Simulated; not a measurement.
# What r²SCAN and CCSD(T) cost for C2H9NO2Si

C2H9NO2Si (SMILES CN[SiH](O)OC) has 15 atoms, and is taken here as neutral and with spin multiplicity 1. A run at the CCSD(T)/def2-SVP level (133 basis functions) needed 12 s, on 4 threads of an Intel Xeon Platinum 8488C (Sapphire Rapids). Every run below took under a minute.

Neighbour distances include: Si–O 1.66 to 1.67 Å, Si–N 1.72 Å, C–O 1.41 Å, C–N 1.45 Å. Single points, run with an electronic-structure code. Hardware for each run: 4 threads of an Intel Xeon Platinum 8488C (Sapphire Rapids).

| Method | Basis | Energy (hartree) | Correlation energy (hartree) | Wall time | Notes |
| --- | --- | --- | --- | --- | --- |
| MP2 | def2-TZVPP (323 functions) | −575.49850 | −1.16085 | 5.7 s | 10 frozen orbitals |
| CCSD(T) | def2-SVP (133 functions) | −574.88310 | −1.00305 | 12 s | 10 frozen orbitals |

No cost ratio is given, since the runs differ in settings.

Another geometry was used too. Neighbour distances include: Si–O 1.63 Å, Si–N 1.72 Å, C–O 1.39 Å, C–N 1.44 Å. Single point, run with an electronic-structure code. Settings: def2-SVP (133 functions); no search from other starts. r²SCAN-D4 took 1.4 s on 4 threads of an Intel Xeon Platinum 8488C (Sapphire Rapids). Result: energy −575.92218 hartree.

The CCSD(T)/def2-SVP run was launched with `dft run input.yaml --threads 4 --pin off --max-ram 7830MiB --events-out events.jsonl --progress --plain --runs-dir runs`.

Times are wall-clock times, each measured once on a shared host, where other jobs can slow it. The times of the program are those of a development build of December 2026. Unless noted, its times include a search for a lower state from other starts. Results belong to these settings; their convergence is not shown here.
